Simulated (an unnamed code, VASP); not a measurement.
# Lu2SiO: results and run times by method

The system is a crystal of composition Lu2SiO. A run at the r²SCAN level (8 atoms, 8×8×8 k mesh) needed 66 s in the unnamed code, on 1 thread of an Intel Xeon Platinum 8375C (Ice Lake).

Starting cell: 8 atoms, space group I4_1/amd, edges of 6.324 Å, angles of 130°, 130° and 73.4°, 18.10 Å³ per atom. Relaxation of cell and atoms, run with VASP 6.6.1. Settings: plane waves to 600 eV with PAW (Lu, O, Si); an 8×8×8 k mesh; no spin polarisation; PBE. Result: relaxed volume 18.33 Å³/atom, no gap.

Another cell: 8 atoms, space group I4_1/amd, edges of 6.328 Å, angles of 129.7°, 129.7° and 73.8°, 18.27 Å³ per atom. Single point with forces and stress, run with the unnamed code. Settings: plane waves to 500 eV with PAW; an 8×8×8 k mesh; no spin polarisation. r²SCAN took 66 s on 1 thread of an Intel Xeon Platinum 8375C (Ice Lake). Result: no gap, pressure −1.6 GPa, largest force 0.027 eV/Å.

The r²SCAN run was launched with `dft run input.yaml --threads 1 --pin off --max-ram 2560MiB --backend cpu --events-out ev --progress --plain --runs-dir out`.

Times are wall-clock times, each measured once on a shared host, where other jobs can slow it. The times of the unnamed code are those of a development build of December 2026. Results belong to these settings; their convergence is not shown here.
